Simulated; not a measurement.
# What PBE and HSE06 cost for KNa3H4

The system is a crystal of composition KNa3H4. A run at the HSE06 level (8 atoms, 4×4×4 k mesh) finished in 62 s, on 4 threads of an Arm Neoverse N1. Every run below took under five minutes.

Cell: 8 atoms, space group Pm-3m, edges of 5.078 Å, angles of 90°, 16.37 Å³ per atom. Single points with forces and stress, run with an electronic-structure code. Settings: no spin polarisation.
- PBE (plane waves to 420 eV with PAW; 6×6×6 mesh; also bands on a path): 4.2 s on 4 threads of an Arm Neoverse N1; gap 2.95 eV, pressure 0.4 GPa
- r²SCAN (plane waves to 500 eV with PAW; 4×4×4 mesh): 2.7 s on 2 threads of an Arm Neoverse V2; gap 3.48 eV, pressure 0.0 GPa
- HSE06 (plane waves to 420 eV with PAW; 4×4×4 mesh; also bands on a path): 62 s on 4 threads of an Arm Neoverse N1; gap 3.96 eV, pressure 0.1 GPa
- PBE0 (plane waves to 420 eV with PAW; 4×4×4 mesh; also bands on a path): 60 s on 4 threads of an Arm Neoverse N1; gap 4.67 eV, pressure 0.1 GPa

No ratio to PBE is drawn for r²SCAN, HSE06 or PBE0, since the runs differ in hardware or settings.

Starting cell: 8 atoms, space group Pm-3m, edges of 5.110 Å, angles of 90°, 16.68 Å³ per atom. Relaxation of cell and atoms, run with an electronic-structure code. Further output: fields on a grid. Settings: plane waves to 500 eV with PAW; a 4×4×4 k mesh; no spin polarisation. r²SCAN took 9.4 s on 4 threads of an Arm Neoverse N1. Result: relaxed volume 16.37 Å³/atom, gap 3.48 eV.

The HSE06 run was launched with `dft run input.yaml --threads 4 --pin off --max-ram 5529MiB --backend cpu --events-out ev --progress --plain --runs-dir out`.

Each time is the wall time of a single run on a shared host, where other jobs can slow it. The program was a development build of December 2026, and later builds may differ in speed. Gaps are read on the k mesh, which can miss the band edges. Results belong to these settings; their convergence is not shown here.
